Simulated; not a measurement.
Ga4TeO: results and run times by method

The system is a crystal of composition Ga4TeO. A run at the r²SCAN level (6 atoms, 6×6×6 k mesh) took 1.8 min, on 1 thread of an Arm Neoverse V2. Every run below took under five minutes.

Cell: 6 atoms, space group Cm, edges of 4.873, 4.873 and 5.891 Å, angles of 95.2°, 95.2° and 93°, 23.08 Å³ per atom. Single points with forces and stress, run with an electronic-structure code. Settings: a 6×6×6 k mesh; no spin polarisation. Hardware for each run: 1 thread of an Arm Neoverse V2.

Method  Basis        Gap (eV)  Pressure (GPa)  Largest force (eV/Å)  Wall time  Notes
PBE     PAW, 420 eV  none      0.0             0.002                 4.5 min    also bands on a path, DOS, Bader charges, populations and fields on a grid
r²SCAN  PAW, 500 eV  none      −2.4            0.481                 1.8 min

No ratio is drawn from the two times, since the runs differ in settings.

The r²SCAN run was launched with:
    dft run input.yaml --threads 1 --pin off --max-ram 2560MiB --backend cpu --events-out ev --progress --plain --runs-dir out

Each time is the wall time of a single run on a shared host, where other jobs can slow it. The times of the program are those of a development build of December 2026. Results belong to these settings; their convergence is not shown here.
